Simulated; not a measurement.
Timings for CNiO2: PBE, B2PLYP and more

CNiO2 has 4 atoms, and is taken here as neutral and with spin multiplicity 1. A run at the B2PLYP/def2-TZVPPD level took 4.9 s, on 4 threads of an Arm Neoverse V2.

Neighbour distances: Ni–C 1.98 Å, C–O 1.22 Å. Single points, run with an electronic-structure code. Settings: def2-TZVPPD. Each run used 4 threads of an Arm Neoverse V2.

Method     Energy (hartree)  Wall time  Notes
PBE-D4     −1696.52162       11 s
r²SCAN-D4  −1696.81981       21 s
B3LYP-D4   −1696.96795       5.6 s
PBE0-D4    −1696.46995       3.2 s
ωB97M-V    −1696.77703       21 s
B2PLYP     −1696.65164       4.9 s      8 frozen orbitals

On like hardware and at like settings, r²SCAN-D4 took about 1.9 times as long as PBE-D4, ωB97M-V about 1.9 times and B2PLYP about 0.45 times. A ratio under one can come from fewer iterations or a quieter host.

The B2PLYP run was launched with:
    dft run input.yaml --threads 4 --pin off --max-ram 10240MiB --backend cpu --events-out ev --progress --plain --runs-dir out

Times are wall-clock times, each measured once on a host shared with other jobs, which makes it rough. The times of the program are those of a development build of December 2026. Unless noted, its times include a search for a lower state from other starts. Results belong to these settings; their convergence is not shown here.
